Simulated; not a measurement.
How long does PBE0 take for C24H48O18Sn6?

C24H48O18Sn6 has 96 atoms, and is taken here as neutral and with spin multiplicity 3, which need not be its ground state. A run at the PBE0-D4/def2-SVP level (984 basis functions) needed 48 s, on one NVIDIA H100 GPU and 11 threads of an AMD EPYC 7R13 (Zen 3). Every run below took under a minute.

Neighbour distances include: Sn–Sn 3.26 Å, Sn–O 2.13 to 2.23 Å, Sn–C 2.17 Å, C–O 1.27 Å. Single points, computed with an electronic-structure code. Settings: def2-SVP (984 functions); unrestricted; no search from other starts; density fitting; core potential. Hardware for each run: one NVIDIA H100 GPU and 11 threads of an AMD EPYC 7R13 (Zen 3).

Method   Energy (hartree)  Wall time  Notes
PBE-D4   −3579.62751       12 s       started from an earlier run
PBE0-D4  −3579.71820       48 s

No ratio is drawn from the two times, since the runs differ in settings.

The PBE0-D4 run was launched with:
    dft run in.yaml --threads 11 --pin off --events-out ev --progress --plain --max-ram 110592MiB --backend cuda --devices 0, --max-vram 75GiB

Each time is the wall time of a single run on a shared host, where other jobs can slow it. The times of the program are those of a development build of December 2026. The results hold for the settings shown, and need not be converged.
